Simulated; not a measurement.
# How long does CCSD(T) take for C2H2LiN?

C2H2LiN has 6 atoms, and is taken here as neutral and with spin multiplicity 1. A run at the CCSD(T)/def2-TZVPP level (140 basis functions) needed 13 s, on 2 threads of an Arm Neoverse V2.

Neighbour distances: C–N 1.36 Å, C–C 1.23 Å, Li–C 1.87 Å, N–H 1.01 Å. Single points, computed with an electronic-structure code. Settings: def2-TZVPP (140 functions). Each run used 2 threads of an Arm Neoverse V2.
- PBE-D4: 1.1 s; energy −139.48086 hartree
- r²SCAN-D4: 2.5 s; energy −139.58332 hartree
- B3LYP-D4: 1.4 s; energy −139.68328 hartree
- PBE0-D4: 1.4 s; energy −139.48844 hartree, HOMO–LUMO gap 3.97 eV
- ωB97M-V: 5.0 s; energy −139.61194 hartree
- CCSD(T) (3 frozen orbitals): 13 s; energy −139.37252 hartree, correlation energy −0.59246 hartree

With matching settings and hardware, r²SCAN-D4 took about 2.1 times as long as PBE-D4, ωB97M-V about 4.3 times and CCSD(T) about 11 times.

The CCSD(T) run was launched with `dft run in.yaml --threads 2 --pin off --events-out ev --progress --plain --max-ram 4352MiB`.

Times are wall-clock times, each measured once on a shared host, where other jobs can slow it. The program was a development build of December 2026, and later builds may differ in speed. Unless noted, its times include a search for a lower state from other starts. The results hold for the settings shown, and need not be converged.
